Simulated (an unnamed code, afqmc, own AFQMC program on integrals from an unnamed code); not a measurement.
What PBE and full CI cost for BeSe

BeSe has 2 atoms, and is taken here as neutral and with spin multiplicity 1. A run at the full CI/6-31G level (38 basis functions) took 1.9 min in the unnamed code, on 1 thread of an Arm Neoverse V1.

Neighbour distances: Be–Se 1.87 Å. The geometry need not be a minimum. Single points, run with the unnamed code.

Method         Basis                    Energy (hartree)  Correlation energy (hartree)  Wall time  Hardware                         Notes
PBE            cc-pVDZ (41 functions)   −2415.84159       –                             11 s       1 thread, Intel Xeon at 2.5 GHz  unrestricted
revPBE         cc-pVDZ (41 functions)   −2416.03418       –                             12 s       1 thread, Intel Xeon at 2.5 GHz  unrestricted
r²SCAN         cc-pVDZ (41 functions)   −2416.21106       –                             26 s       1 thread, Intel Xeon at 2.5 GHz  unrestricted
HF             cc-pVDZ (41 functions)   −2414.42385       –                             7.0 s      1 thread, Intel Xeon at 2.5 GHz  unrestricted
B3LYP          cc-pVDZ (41 functions)   −2416.27402       –                             4.8 s      1 thread, Intel Xeon at 2.5 GHz  unrestricted
PBE0           cc-pVDZ (41 functions)   −2415.92094       –                             5.5 s      1 thread, Intel Xeon at 2.5 GHz  unrestricted
ωB97M-V        cc-pVDZ (41 functions)   −2416.09156       –                             15 s       1 thread, Intel Xeon at 2.5 GHz  unrestricted
B2PLYP         cc-pVDZ (41 functions)   −2415.78963       –                             16 s       1 thread, Intel Xeon at 2.5 GHz  15 frozen orbitals; unrestricted
MP2            cc-pVDZ (41 functions)   −2414.54661       −0.12276                      1.9 s      1 thread, AMD EPYC 7B13 (Zen 3)  9 frozen orbitals; unrestricted; also forces
RPA@PBE        cc-pVDZ (41 functions)   −2414.65048       −0.25325                      25 s       1 thread, Intel Xeon at 2.5 GHz  15 frozen orbitals; unrestricted
MRCISD+Q(2,2)  6-31G (38 functions)     −2414.17766       –                             1.2 s      1 thread, AMD EPYC 7B13 (Zen 3)  frozen core
CCSD(T)        cc-pVDZ (41 functions)   −2414.58365       −0.16886                      20 s       1 thread, Intel Xeon at 2.5 GHz  15 frozen orbitals; unrestricted
CCSDT          def2-SVP (41 functions)  −2414.29215       −0.16338                      0.93 s     1 thread, Arm Neoverse V1        15 frozen orbitals; no search from other starts
CCSDT(Q)       cc-pVDZ (41 functions)   −2414.58542       −0.17063                      32 s       1 thread, Intel Xeon at 2.5 GHz  15 frozen orbitals; unrestricted
CCSDTQ         cc-pVDZ (41 functions)   −2414.58521       −0.17042                      57 s       1 thread, Intel Xeon at 2.5 GHz  15 frozen orbitals
full CI        6-31G (38 functions)     −2414.18081       –                             1.9 min    1 thread, Arm Neoverse V1        15 frozen orbitals

No ratio to PBE/cc-pVDZ is drawn for the higher levels, because of different hardware or settings or searches for a lower state. Some correlated runs don't start from the lowest Hartree–Fock determinant. ⟨S²⟩ of the unrestricted determinant reaches 1.01, against 0.00 for a pure spin state. CCSDT(Q)/cc-pVDZ lies 1.77 millihartree below CCSD(T)/cc-pVDZ. A busy host probably lengthened several of these runs.

Another geometry was used too. Neighbour distances: Be–Se 1.95 Å. Single point, run with afqmc (an in-house AFQMC program). Settings: aug-cc-pVDZ (59 functions); unrestricted; 8 correlated electrons; integrals made beforehand. AFQMC/CISD (phaseless, with the CISD trial state; statistical error 0.64 millihartree) result: energy −2414.59371 hartree.

The full CI/6-31G run was launched with:
    dft run in.yaml --threads 1 --pin off --events-out ev --progress --plain --max-ram 2393MiB

Times are wall-clock times, each measured once on a host shared with other jobs, which makes it rough. The times of the unnamed code are those of a development build of December 2026. Unless noted, its times include a search for a lower state from other starts. The results hold for the settings shown, and need not be converged.
